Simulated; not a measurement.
How long does PBE0 take for UThS2?

The system is a crystal of composition UThS2. A run at the PBE0 level (4 atoms, 4×4×4 k mesh) needed 3.1 min, on 4 threads of an Arm Neoverse V1, building on an earlier run. Every run below took under five minutes.

Cell: 4 atoms, space group P4/mmm, edges of 4.064, 4.064 and 5.726 Å, angles of 90°, 23.65 Å³ per atom. Single points with forces, stress and populations, run with an electronic-structure code. Settings: plane waves to 420 eV with PAW; a 4×4×4 k mesh; spin-polarised. Hardware for each run: 4 threads of an Arm Neoverse V1.

Method     Gap (eV)  Pressure (GPa)  Net moment (μB)  Wall time  Notes
PBE        none      −6.0            2.82             15 s       also fields on a grid
CAM-B3LYP  none      −0.1            2.91             3.0 min    started from an earlier run; also DOS and fields on a grid
PBE0       none      −3.6            3.06             3.1 min    started from an earlier run; also DOS

No ratio to PBE is drawn for CAM-B3LYP or PBE0, since the runs differ in settings.

The PBE0 run was launched with:
    dft run input.yaml --threads 4 --pin off --max-ram 6144MiB --backend cpu --events-out ev --progress --plain --runs-dir out

Each time is the wall time of a single run on a host shared with other jobs, which makes it rough. The program was a development build of December 2026, and later builds may differ in speed. With spin, its times can include a search for a lower state. Some runs may not have reached the lowest state. The results hold for the settings shown, and need not be converged.
